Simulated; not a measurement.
# Timings for Be32AuSe32: PBEsol and HSE06

The system is a supercell of composition Be32AuSe32 with a charge of +1 per cell. A run at the HSE06 level (65 atoms, 1×1×1 shifted k mesh) finished in 28 s, on one NVIDIA GB300 GPU and 8 threads of an Arm Neoverse V2. Every run below took under a minute.

Cell: 65 atoms, edges of 10.258 Å, angles of 90°, 16.60 Å³ per atom. Single point with forces, populations and analysis of states, computed with an electronic-structure code. Settings: plane waves to 420 eV with PAW; a 1×1×1 shifted k mesh; no spin polarisation; symmetry off. HSE06 took 28 s on one NVIDIA GB300 GPU and 8 threads of an Arm Neoverse V2. Result: gap 3.11 eV, largest force 0.116 eV/Å.

Starting cell: 65 atoms, edges of 10.258 Å, angles of 90°, 16.60 Å³ per atom. Its atoms' positions may differ from those above. Relaxation of the atoms, run with an electronic-structure code. Further output: populations. Settings: plane waves to 420 eV with PAW; a 1×1×1 shifted k mesh; no spin polarisation; symmetry off. PBEsol took 7.5 s on one NVIDIA GB300 GPU and 8 threads of an Arm Neoverse V2. Result: gap 2.12 eV.

The HSE06 run was launched with `dft run in.yaml --threads 8 --pin off --max-ram 118750MiB --runs-dir r --events-out ev --progress --plain --backend cuda --devices 0,`.

Each time is the wall time of a single run on a shared host, where other jobs can slow it. Other jobs may have used the GPU too. The program was a development build of December 2026, and later builds may differ in speed. Gaps lie between the cell's highest filled and lowest empty level on the k mesh. Results belong to these settings; their convergence is not shown here.
